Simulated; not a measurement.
# How long does PBE0 take for C3H9BO?

C3H9BO has 14 atoms, and is taken here with a charge of +1 and with spin multiplicity 2. A run at the PBE0-D4/cc-pVTZ-DK level (276 basis functions) took 14 s, on 4 threads of an Intel Xeon 6975P-C (Granite Rapids).

Neighbour distances include: C–O 1.41 Å, C–C 1.52 Å, B–C 1.55 Å, O–H 0.96 Å. Single point, computed with an electronic-structure code. Settings: cc-pVTZ-DK (276 functions); unrestricted; no search from other starts. PBE0-D4 took 14 s on 4 threads of an Intel Xeon 6975P-C (Granite Rapids). Result: energy −219.32876 hartree.

Another geometry was used too. Neighbour distances include: C–O 1.53 Å, C–C 1.33 to 1.73 Å, B–C 1.52 Å, O–H 1.00 Å. The geometry need not be a minimum. Single point with forces, computed with an electronic-structure code. Settings: cc-pVDZ (115 functions); unrestricted. B3LYP-D3(BJ)-ATM took 2.5 s on 4 threads of an Intel Xeon 6975P-C (Granite Rapids). Result: energy −219.30531 hartree.

The PBE0-D4/cc-pVTZ-DK run was launched with `dft run in.yaml --threads 4 --pin off --events-out ev --progress --plain --max-ram 10444MiB`.

Times are wall-clock times, each measured once on a shared host, where other jobs can slow it. The program was a development build of December 2026, and later builds may differ in speed. Unless noted, its times include a search for a lower state from other starts. The results hold for the settings shown, and need not be converged.
